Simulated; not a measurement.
# How long does r²SCAN take for C4H3NO2S?

C4H3NO2S (SMILES O=Cc1ncc(O)s1) has 11 atoms, and is taken here as neutral and with spin multiplicity 1. A run at the r²SCAN-D4/def2-SVP level (131 basis functions) finished in 1.8 s, on 4 threads of an Arm Neoverse V1.

Neighbour distances include: C–S 1.73 to 1.77 Å, C–O 1.21 to 1.33 Å, C–N 1.29 to 1.33 Å, C–C 1.38 to 1.44 Å. Single points, run with an electronic-structure code. Each one ran with 4 threads of an Arm Neoverse V1.
- r²SCAN-D4 (def2-SVP, 131 functions; no search from other starts): 1.8 s; energy −756.99221 hartree
- HF (STO-3G, 47 functions): 0.18 s; energy −745.89993 hartree

No ratio is drawn from the two times, since the runs differ in settings.

The r²SCAN-D4/def2-SVP run was launched with `dft run input.yaml --threads 4 --pin off --max-ram 7830MiB --events-out events.jsonl --progress --plain --runs-dir runs`.

Times are wall-clock times, each measured once on a host shared with other jobs, which makes it rough. The program was a development build of December 2026, and later builds may differ in speed. Unless noted, its times include a search for a lower state from other starts. Results belong to these settings; their convergence is not shown here.
